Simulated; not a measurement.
# What PBE and CCSD(T) cost for C2H6LiN

C2H6LiN (SMILES [Li][CH](C)N) has 10 atoms, and is taken here as neutral and with spin multiplicity 1. A run at the CCSD(T)/def2-TZVPP level (196 basis functions) needed 79 s, on 2 threads of an Arm Neoverse V1.

Neighbour distances include: C–N 1.49 Å, C–C 1.52 Å, Li–C 2.04 Å, N–H 1.01 Å. Single points, computed with an electronic-structure code. Settings: def2-TZVPP (196 functions). Hardware for each run: 2 threads of an Arm Neoverse V1.
- PBE-D4: 3.5 s; energy −141.89499 hartree
- r²SCAN-D4: 6.0 s; energy −142.00293 hartree
- B3LYP-D4: 2.9 s; energy −142.11631 hartree
- PBE0-D4: 3.0 s; energy −141.91219 hartree, HOMO–LUMO gap 2.46 eV
- ωB97M-V: 11 s; energy −142.01267 hartree
- CCSD(T) (3 frozen orbitals): 79 s; energy −141.79148 hartree, correlation energy −0.68042 hartree

With matching settings and hardware, r²SCAN-D4 took about 1.7 times as long as PBE-D4, ωB97M-V about 3.0 times and CCSD(T) about 23 times.

The CCSD(T) run was launched with `dft run in.yaml --threads 2 --pin off --events-out ev --progress --plain --max-ram 4352MiB`.

Each time is the wall time of a single run on a host shared with other jobs, which makes it rough. The times of the program are those of a development build of December 2026. Unless noted, its times include a search for a lower state from other starts. Results belong to these settings; their convergence is not shown here.
